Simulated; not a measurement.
# The cost of calculations on CaF3

The system is a crystal of composition CaF3. A relaxation of cell and atoms at the r²SCAN level (8 atoms, 12×12×8 k mesh) finished in 5.6 min, on 1 thread of an Intel Xeon 6975P-C (Granite Rapids). Every run below took under ten minutes.

Starting cell: 8 atoms, space group P6_3/mmc, edges of 4.942, 4.942 and 4.507 Å, angles of 90°, 90° and 120°, 11.92 Å³ per atom. Relaxations of cell and atoms, computed with an electronic-structure code. Further output: populations. Settings: a 12×12×8 k mesh; spin-polarised.
- PBE (plane waves to 420 eV with PAW): 2.3 min on 1 thread of an Intel Xeon 6975P-C (Granite Rapids); relaxed volume 11.97 Å³/atom, no gap, net moment 2.00 μB
- PBEsol (plane waves to 420 eV with PAW): 3.7 min on 2 threads of an Arm Neoverse V2; relaxed volume 11.22 Å³/atom, no gap, net moment 2.00 μB
- r²SCAN (plane waves to 500 eV with PAW): 5.6 min on 1 thread of an Intel Xeon 6975P-C (Granite Rapids); relaxed volume 11.32 Å³/atom, no gap, net moment 2.00 μB

No ratio to PBE is drawn for r²SCAN, since the runs differ in settings.

The r²SCAN run was launched with `dft run input.yaml --threads 1 --pin off --max-ram 3072MiB --backend cpu --events-out ev --progress --plain --runs-dir out`.

Times are wall-clock times, each measured once on a host shared with other jobs, which makes it rough. The times of the program are those of a development build of December 2026. With spin, its times can include a search for a lower state. Some runs may not have reached the lowest state. Results belong to these settings; their convergence is not shown here.
